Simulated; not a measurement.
Timings for CHAlSeZn: HF and r²SCAN

CHAlSeZn has 5 atoms, and is taken here as neutral and with spin multiplicity 1. A run at the r²SCAN-D4/def2-SVP level (100 basis functions) needed 7.2 s, on 1 thread of an Arm Neoverse N1.

Neighbour distances include: Al–Se 2.36 Å, Zn–Al 2.63 Å, C–Se 1.87 Å, Zn–C 2.11 Å. Single points, computed with an electronic-structure code. Each one ran with 1 thread of an Arm Neoverse N1.

Method     Basis                     Energy (hartree)  Wall time  Notes
r²SCAN-D4  def2-SVP (100 functions)  −4461.26913       7.2 s      no search from other starts
HF         STO-3G (51 functions)     −4407.71747       5.7 s

No cost ratio is given, since the runs differ in settings.

The r²SCAN-D4/def2-SVP run was launched with:
    dft run input.yaml --threads 1 --pin off --max-ram 2610MiB --events-out events.jsonl --progress --plain --runs-dir runs

Times are wall-clock times, each measured once on a host shared with other jobs, which makes it rough. The times of the program are those of a development build of December 2026. Unless noted, its times include a search for a lower state from other starts. The results hold for the settings shown, and need not be converged.
